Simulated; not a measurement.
# The cost of calculations on C3H6FIn

C3H6FIn (SMILES C[C](C)(F)[In]) has 11 atoms, and is taken here as neutral and with spin multiplicity 1. A run at the CCSD(T)/def2-SVP level (112 basis functions) took 45 s, on 2 threads of an AMD EPYC (Zen 3). Every run below took under a minute.

Neighbour distances: In–C 2.31 Å, C–F 1.44 Å, C–C 1.51 Å, C–H 1.10 to 1.11 Å. Single points, computed with an electronic-structure code. Settings: core potential. Each run used 2 threads of an AMD EPYC (Zen 3).

| Method | Basis | Energy (hartree) | Correlation energy (hartree) | Wall time | Notes |
| --- | --- | --- | --- | --- | --- |
| MP2 | def2-TZVPP (258 functions) | −406.86217 | −1.04467 | 34 s | 8 frozen orbitals |
| CCSD(T) | def2-SVP (112 functions) | −406.31537 | −0.75601 | 45 s | 8 frozen orbitals |

No ratio is drawn from the two times, since the runs differ in settings.

The CCSD(T)/def2-SVP run was launched with `dft run input.yaml --threads 2 --pin off --max-ram 4350MiB --events-out events.jsonl --progress --plain --runs-dir runs`.

Times are wall-clock times, each measured once on a shared host, where other jobs can slow it. The program was a development build of December 2026, and later builds may differ in speed. Unless noted, its times include a search for a lower state from other starts. The results hold for the settings shown, and need not be converged.
